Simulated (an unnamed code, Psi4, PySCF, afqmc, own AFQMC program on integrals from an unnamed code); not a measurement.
# Timings for CHN: PBE, AFQMC/CISD and more

CHN has 3 atoms, and is taken here with a charge of +1 and with spin multiplicity 2.

Neighbour distances: C–N 1.15 Å, C–H 1.07 Å. Single points, computed with the unnamed code.

| Method | Basis | Energy (hartree) | Correlation energy (hartree) | Wall time | Hardware | Notes |
| --- | --- | --- | --- | --- | --- | --- |
| PBE | 6-31G (20 functions) | −92.77333 | – | 2.4 s | 1 thread, Arm Neoverse V1 | unrestricted |
| r²SCAN | 6-31G (20 functions) | −92.82718 | – | 15 s | 1 thread, Arm Neoverse V1 | unrestricted |
| HF | 6-31G (20 functions) | −92.37872 | – | 0.72 s | 1 thread, Arm Neoverse V1 | unrestricted |
| B3LYP | 6-31G (20 functions) | −92.88198 | – | 1.7 s | 1 thread, Arm Neoverse V1 | unrestricted |
| PBE0 | 6-31G (20 functions) | −92.76839 | – | 2.0 s | 1 thread, Arm Neoverse V1 | unrestricted |
| ωB97M-V | 6-31G (20 functions) | −92.85105 | – | 6.5 s | 1 thread, Arm Neoverse V1 | unrestricted |
| B2PLYP | 6-31G (20 functions) | −92.76490 | – | 3.7 s | 1 thread, Arm Neoverse V1 | 2 frozen orbitals; unrestricted |
| RPA@PBE | 6-31G (20 functions) | −92.63977 | −0.29117 | 6.5 s | 1 thread, Arm Neoverse V1 | 2 frozen orbitals; unrestricted |
| MRCISD+Q(5,4) | 6-31G (20 functions) | −92.54580 | – | 0.72 s | 1 thread, Arm Neoverse V1 | frozen core; restricted open-shell |
| CCSD(T) | 6-31G (20 functions) | −92.56734 | −0.18862 | 0.78 s | 1 thread, Arm Neoverse V1 | 2 frozen orbitals; unrestricted |
| CCSD(T) | def2-TZVPP (76 functions) | −92.77129 | −0.30077 | 2.9 s | 1 × NVIDIA H100 + 1 thread, AMD EPYC 7R13 (Zen 3) | 2 frozen orbitals; unrestricted |
| CCSD(T) | def2-QZVPP (144 functions) | −92.79274 | −0.31821 | 35 s | 4 threads, Arm Neoverse V1 | 2 frozen orbitals; unrestricted |
| CCSDT(Q) | 6-31G (20 functions) | −92.56994 | −0.19122 | 3.7 s | 1 thread, Arm Neoverse V1 | 2 frozen orbitals; unrestricted |
| CCSDTQ | 6-31G (20 functions) | −92.56988 | −0.19115 | 38 s | 1 thread, Arm Neoverse V1 | 2 frozen orbitals; unrestricted |
| full CI | 6-31G (20 functions) | −92.57003 | – | 2.6 min | 1 thread, Arm Neoverse V1 | 2 frozen orbitals; restricted open-shell |

No ratio to PBE/6-31G is drawn for the higher levels, because of different hardware or settings or searches for a lower state. ⟨S²⟩ of the unrestricted determinant reaches 1.17, against 0.75 for a pure spin state. CCSDTQ/6-31G lies 2.54 millihartree below CCSD(T)/6-31G. The T1 diagnostic reaches 0.069, so coupled cluster is less dependable here than usual.

Neighbour distances: C–N 1.15 Å, C–H 1.07 Å. Single points, run with Psi4 1.11. Settings: cc-pVTZ (74 functions); unrestricted.

| Method | Energy (hartree) | Correlation energy (hartree) | Hardware | Notes |
| --- | --- | --- | --- | --- |
| PBE | −92.83668 | – | 1 thread, Intel Xeon Platinum 8259CL (Cascade Lake) | also forces |
| r²SCAN | −92.90016 | – | 1 thread, Intel Xeon Platinum 8259CL (Cascade Lake) |  |
| HF | −92.45376 | – | 1 thread, Intel Xeon Platinum 8259CL (Cascade Lake) |  |
| PBE0 | −92.83166 | – | 1 thread, AMD EPYC (Zen 3) |  |
| DSD-PBEP86 | −92.78228 | – | 1 thread, AMD EPYC 9R45 (Zen 5) | 2 frozen orbitals; density fitting for correlation |
| MP2 | −92.71653 | −0.26277 | 1 thread, Intel Xeon Platinum 8259CL (Cascade Lake) | 2 frozen orbitals |
| MP3 | −92.73031 | −0.27656 | 1 thread, AMD EPYC 9R45 (Zen 5) | 2 frozen orbitals |
| CCSD(T) | −92.76578 | −0.31203 | 1 thread, Intel Xeon Platinum 8259CL (Cascade Lake) | 2 frozen orbitals |

⟨S²⟩ of the unrestricted determinant reaches 1.08, against 0.75 for a pure spin state. MP2 gives 84 % of the correlation energy of CCSD(T). The T1 diagnostic reaches 0.084, so coupled cluster is less dependable here than usual.

Neighbour distances: C–N 1.15 Å, C–H 1.07 Å. Single point, computed with afqmc (an in-house AFQMC program). Settings: cc-pVTZ (74 functions); unrestricted; 9 correlated electrons; integrals made beforehand. AFQMC/CISD (phaseless, with the CISD trial state; statistical error 0.16 millihartree) on one NVIDIA H100 GPU and 2 threads of an AMD EPYC 7R13 (Zen 3). Result: energy −92.76929 hartree.

Neighbour distances: C–N 1.15 Å, C–H 1.07 Å. Single points, computed with PySCF 2.14.0. Settings: STO-6G (11 functions); unrestricted. Hardware for each run: 1 thread of an Arm Neoverse V1.

| Method | Energy (hartree) | Correlation energy (hartree) | Notes |
| --- | --- | --- | --- |
| PBE | −92.51714 | – |  |
| r²SCAN | −92.59227 | – |  |
| PBE0 | −92.50821 | – |  |
| B2PLYP | −92.49249 | – | 2 frozen orbitals |
| MP2 | −92.24278 | −0.10201 | 2 frozen orbitals |
| CCSD(T) | −92.26523 | −0.12447 | 2 frozen orbitals |
| CCSDT | −92.26575 | −0.12498 | 2 frozen orbitals |

No ratio to PBE is drawn for the higher levels, because of a very short run. CCSDT lies 0.52 millihartree below CCSD(T).

The AFQMC/CISD/cc-pVTZ run was launched with `afqmc ham --method phaseless --trial cisd --walkers 1400 --populations 20 --least-time 60 --time-step 0.005 --steps-per-block 50 --equilibration-blocks 28 --max-blocks 4000 --target-error 0.00018 --factor-cut 1e-05 --start spin_pure --seed 2760 --release-times 0.24,0.51,0.99,1.62,2.4 --release-step 0.03 --release-every 3 --taylor-order 6`.

Times are wall-clock times, each measured once on a host shared with other jobs, which makes it rough. Other jobs may have used the GPU too. The times of the unnamed code are those of a development build of December 2026. Unless noted, its times include a search for a lower state from other starts. Results belong to these settings; their convergence is not shown here.
